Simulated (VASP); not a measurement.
# Mg5Pd at 3 levels of theory: results, times and hardware

The system is a crystal of composition Mg5Pd. A run at the r²SCAN level (6 atoms, 5×5×5 k mesh) finished in 2.3 min in VASP, with 1 MPI rank on an Intel Xeon Platinum 8259CL (Cascade Lake).

Cell: 6 atoms, space group P-62m, edges of 5.259, 5.259 and 4.822 Å, angles of 90°, 90° and 120°, 19.25 Å³ per atom. Single points with forces and stress, run with VASP 6.6.1. Settings: plane waves to 520 eV with PAW (Mg, Pd); no spin polarisation.

| Method | k mesh | Gap (eV) | Pressure (GPa) | Largest force (eV/Å) | Wall time | Hardware |
| --- | --- | --- | --- | --- | --- | --- |
| LDA | 5×5×5 | none | −2.8 | 0.010 | 26 s | 1 MPI rank, Intel Xeon Platinum 8259CL (Cascade Lake) |
| PBEsol | 9×9×8 | none | 0.0 | 0.058 | 78 s | 1 MPI rank, Intel Xeon 6975P-C (Granite Rapids) |
| r²SCAN | 5×5×5 | none | 0.3 | 0.072 | 2.3 min | 1 MPI rank, Intel Xeon Platinum 8259CL (Cascade Lake) |

No ratio to LDA is drawn for r²SCAN, since the runs differ in settings. The time of r²SCAN includes a first step with PBE, which took 35 s.

Each step of the r²SCAN run was launched with `mpirun -np 1 vasp_std > vasp.out`.

Times are wall-clock times, each measured once on a shared host, where other jobs can slow it. The results hold for the settings shown, and need not be converged.
